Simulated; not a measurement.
# CHBClF3O at 12 levels of theory: results, times and hardware

CHBClF3O (SMILES FC(F)(F)OBCl) has 8 atoms, and is taken here as neutral and with spin multiplicity 1. A run at the CCSD(T)/def2-TZVPP level (242 basis functions) took 69 s, on 4 threads of an AMD EPYC 9R45 (Zen 5). Every run below took under five minutes.

Neighbour distances include: B–Cl 1.73 Å, C–F 1.32 to 1.33 Å, C–O 1.36 Å, B–O 1.36 Å. Single points, run with an electronic-structure code. Hardware for each run: 4 threads of an AMD EPYC 9R45 (Zen 5).

| Method | Basis | Energy (hartree) | Correlation energy (hartree) | HOMO–LUMO gap (eV) | Dipole (D) | Wall time | Notes |
| --- | --- | --- | --- | --- | --- | --- | --- |
| BLYP-D4 | def2-TZVPP (242 functions) | −898.76634 | – | 5.83 | – | 0.75 s |  |
| revPBE-D4 | def2-TZVPP (242 functions) | −898.59865 | – | 5.89 | – | 0.70 s |  |
| B97M-V | def2-TZVPP (242 functions) | −898.57893 | – | 6.64 | – | 2.2 s |  |
| r²SCAN-D4 | def2-TZVPP (242 functions) | −898.59574 | – | 6.51 | 0.63 | 1.5 s | also forces |
| HSE06-D4 | def2-TZVPP (242 functions) | −898.20316 | – | 7.48 | – | 1.1 s |  |
| LC-ωPBE | def2-TZVPP (242 functions) | −898.43817 | – | 13.48 | – | 0.90 s |  |
| PBE0-D4 | def2-TZVPP (242 functions) | −898.22956 | – | 8.28 | – | 1.1 s |  |
| PBE-QIDH | def2-TZVPP (242 functions) | −898.08721 | – | – | – | 1.9 s | 11 frozen orbitals |
| MP2 | def2-QZVPP (442 functions) | −897.69254 | −1.53382 | – | – | 6.5 s | 11 frozen orbitals |
| RPA@PBE | def2-TZVPP (242 functions) | −898.18636 | −2.14704 | – | – | 1.9 s | 11 frozen orbitals |
| CCSD(T) | def2-TZVPP (242 functions) | −897.60786 | −1.48078 | – | – | 69 s | 11 frozen orbitals |

With matching settings and hardware, PBE-QIDH/def2-TZVPP took about 0.82 times as long as B97M-V/def2-TZVPP, RPA@PBE/def2-TZVPP about 0.82 times and CCSD(T)/def2-TZVPP about 30 times. A ratio under one can come from fewer iterations or a quieter host. No ratio to B97M-V/def2-TZVPP is drawn for LC-ωPBE/def2-TZVPP or MP2/def2-QZVPP, because of different settings or a very short run.

Another geometry was used too. Neighbour distances include: B–Cl 1.74 Å, C–F 1.32 to 1.33 Å, C–O 1.36 Å, B–O 1.36 Å. Single points, computed with an electronic-structure code.

| Method | Basis | Energy (hartree) | Correlation energy (hartree) | HOMO–LUMO gap (eV) | Dipole (D) | Wall time | Hardware | Notes |
| --- | --- | --- | --- | --- | --- | --- | --- | --- |
| PBE-D4 | def2-TZVPP (242 functions) | −898.18751 | – | 5.83 | 0.73 | 3.3 s | 2 threads, AMD EPYC 7R13 (Zen 3) | also forces |
| MP2 | def2-QZVPP (442 functions) | −897.69120 | −1.53499 | – | – | 7.0 s | 1 × NVIDIA H100 + 2 threads, AMD EPYC 7R13 (Zen 3) | 11 frozen orbitals |
| CCSD(T) | def2-TZVPP (242 functions) | −897.60614 | −1.48157 | – | – | 4.7 s | 1 × NVIDIA H100 + 2 threads, AMD EPYC 7R13 (Zen 3) | 11 frozen orbitals |

No ratio to PBE-D4/def2-TZVPP is drawn for MP2/def2-QZVPP or CCSD(T)/def2-TZVPP, since the runs differ in hardware and settings.

Neighbour distances at the start include: B–Cl 1.69 Å, C–F 1.33 to 1.34 Å, C–O 1.33 Å, B–O 1.36 Å. Geometry optimisation, computed with an electronic-structure code. Settings: def2-TZVP (229 functions). PBE0-D4 took 14 s on one NVIDIA H100 GPU and 2 threads of an AMD EPYC 7R13 (Zen 3). Result: energy −898.22791 hartree, dipole 0.90 D.

The CCSD(T)/def2-TZVPP (CPU) run was launched with `dft run in.yaml --threads 4 --pin off --events-out ev --progress --plain --max-ram 10444MiB`.

Times are wall-clock times, each measured once on a host shared with other jobs, which makes it rough. Other jobs may have used the GPU too. The times of the program are those of a development build of December 2026. Unless noted, its times include a search for a lower state from other starts. The results hold for the settings shown, and need not be converged.
